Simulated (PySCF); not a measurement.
# The cost of calculations on C3H9NSi

C3H9NSi (SMILES CN1C[SiH2]C1) has 14 atoms, and is taken here as neutral and with spin multiplicity 1. An NMR calculation at the B3LYP/pcSseg-1 level (137 basis functions) took 5.4 s in PySCF, on 1 thread of an AMD EPYC 9R45 (Zen 5). Every run below took under a minute.

Neighbour distances: Si–C 1.90 Å, C–N 1.43 to 1.46 Å, Si–H 1.49 Å, C–H 1.10 to 1.11 Å. NMR calculations, computed with PySCF 2.14.0 (with in-house routines). Settings: pcSseg-1 (137 functions); density fitting. Each one ran with 1 thread of an AMD EPYC 9R45 (Zen 5).
- OPBE: 9.9 s; mean C shielding 139.5 ppm, mean H shielding 28.31 ppm, HOMO–LUMO gap 4.52 eV
- PBE: 9.1 s; mean C shielding 131.6 ppm, mean H shielding 28.26 ppm, HOMO–LUMO gap 4.35 eV
- B3LYP: 5.4 s; mean C shielding 131.3 ppm, mean H shielding 28.55 ppm, HOMO–LUMO gap 6.11 eV
- LC-ωPBE: 12 s; mean C shielding 144.5 ppm, mean H shielding 28.57 ppm, HOMO–LUMO gap 11.40 eV
- PBE0: 5.0 s; mean C shielding 137.8 ppm, mean H shielding 28.41 ppm, HOMO–LUMO gap 6.54 eV

With matching settings and hardware, PBE0 took about 0.55 times as long as PBE. A ratio under one can come from fewer iterations or a quieter host.

Each time is the wall time of a single run on a host shared with other jobs, which makes it rough. Results belong to these settings; their convergence is not shown here.
